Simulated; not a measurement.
# BaO at 7 levels of theory: results, times and hardware

The system is a crystal of composition BaO. A run at the G₀W₀@PBE level (2 atoms, 6×6×6 k mesh) took 40 s, on one NVIDIA H100 GPU and 2 threads of an AMD EPYC 7R13 (Zen 3). Every run below took under five minutes.

Cell: 2 atoms, space group Pm-3m, edges of 3.319 Å, angles of 90°, 18.28 Å³ per atom. Single points, run with an electronic-structure code. Settings: no spin polarisation.

| Method | Basis | k mesh | Gap (eV) | Pressure (GPa) | Correlation energy (eV/atom) | Wall time | Hardware | Notes |
| --- | --- | --- | --- | --- | --- | --- | --- | --- |
| PBE | PAW, 420 eV | 6×6×6 | 1.86 | 1.5 | – | 0.53 s | 4 threads, Intel Xeon Platinum 8259CL (Cascade Lake) | also forces, stress and fields on a grid |
| r²SCAN | PAW, 500 eV | 6×6×6 | 2.27 | 0.0 | – | 0.98 s | 4 threads, Arm Neoverse V1 | also forces and stress |
| HSE06 | PAW, 420 eV | 4×4×4 | 3.17 | −0.8 | – | 5.2 s | 4 threads, Arm Neoverse V1 | also forces and stress |
| RPA@PBE | norm-conserving potentials, 1240 eV | 4×4×4 | – | – | −13.665 | 49 s | 1 × NVIDIA H100 + 2 threads, AMD EPYC 7R13 (Zen 3) | response to 246 eV, extrapolated |
| G₀W₀@HSE06 | PAW, 420 eV | 6×6×6 | 3.54 | – | – | 78 s | 1 × NVIDIA H100 + 2 threads, AMD EPYC 7R13 (Zen 3) | 200 empty bands; screening to 180 eV; contour deformation |
| G₀W₀@PBE | PAW, 420 eV | 6×6×6 | 3.07 | – | – | 40 s | 1 × NVIDIA H100 + 2 threads, AMD EPYC 7R13 (Zen 3) | 388 empty bands; screening to 260 eV; contour deformation |
| G₀W₀@PBE0 | PAW, 420 eV | 6×6×6 | 3.76 | – | – | 58 s | 1 × NVIDIA H100 + 2 threads, AMD EPYC 7R13 (Zen 3) | 200 empty bands; screening to 180 eV; contour deformation |

No ratio to PBE is drawn for the higher levels, since the runs differ in hardware and settings. The 3.54 eV of G₀W₀@HSE06 is a quasiparticle gap; its starting point has 3.17 eV.

The HSE06 run was launched with `dft run input.yaml --threads 4 --pin off --max-ram 3686MiB --backend cpu --events-out ev --progress --plain --runs-dir out`.

Times are wall-clock times, each measured once on a host shared with other jobs, which makes it rough. Other jobs may have used the GPU too. The program was a development build of December 2026, and later builds may differ in speed. Gaps are read on the k mesh, which can miss the band edges. Results belong to these settings; their convergence is not shown here.
